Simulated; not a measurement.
# The cost of calculations on CaTa2O4

The system is a crystal of composition CaTa2O4. A run at the r²SCAN level (14 atoms, 4×10×6 k mesh) finished in 1.8 min, on 1 thread of an Intel Xeon at 2.7 GHz. Every run below took under ten minutes.

Cell: 14 atoms, space group Pmma, edges of 11.759, 3.001 and 5.027 Å, angles of 90°, 12.67 Å³ per atom. Single points with forces and stress, computed with an electronic-structure code. Settings: a 4×10×6 k mesh; no spin polarisation. Each one ran with 1 thread of an Intel Xeon at 2.7 GHz.

| Method | Basis | Gap (eV) | Pressure (GPa) | Largest force (eV/Å) | Wall time | Notes |
| --- | --- | --- | --- | --- | --- | --- |
| PBE | PAW, 420 eV | 1.31 | 0.0 | 0.006 | 5.1 min | also bands on a path, DOS, populations and fields on a grid |
| r²SCAN | PAW, 500 eV | 1.56 | −4.6 | 0.270 | 1.8 min |  |

No ratio is drawn from the two times, since the runs differ in settings.

The r²SCAN run was launched with `dft run input.yaml --threads 1 --pin off --max-ram 2560MiB --backend cpu --events-out ev --progress --plain --runs-dir out`.

Each time is the wall time of a single run on a host shared with other jobs, which makes it rough. The program was a development build of December 2026, and later builds may differ in speed. Gaps are read on the k mesh, which can miss the band edges. The results hold for the settings shown, and need not be converged.
